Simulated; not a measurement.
# MgY2 at 2 levels of theory: results, times and hardware

The system is a crystal of composition MgY2. A relaxation of cell and atoms at the r²SCAN level (6 atoms, 12×12×6 k mesh) finished in 26 min, on 1 thread of an Arm Neoverse V2.

Starting cell: 6 atoms, space group C2/m, edges of 6.579, 6.579 and 8.068 Å, angles of 104.4°, 104.4° and 31.6°, 29.46 Å³ per atom. Relaxations of cell and atoms, computed with an electronic-structure code. Settings: a 12×12×6 k mesh; no spin polarisation. Hardware for each run: 1 thread of an Arm Neoverse V2.

| Method | Basis | Relaxed volume (Å³/atom) | Gap (eV) | Wall time |
| --- | --- | --- | --- | --- |
| PBE | PAW, 420 eV | 29.28 | none | 9.9 min |
| r²SCAN | PAW, 500 eV | 29.71 | none | 26 min |

No ratio is drawn from the two times, since the runs differ in settings.

The r²SCAN run was launched with `dft run input.yaml --threads 1 --pin off --max-ram 3072MiB --backend cpu --events-out ev --progress --plain --runs-dir out`.

Each time is the wall time of a single run on a shared host, where other jobs can slow it. The program was a development build of December 2026, and later builds may differ in speed. Results belong to these settings; their convergence is not shown here.
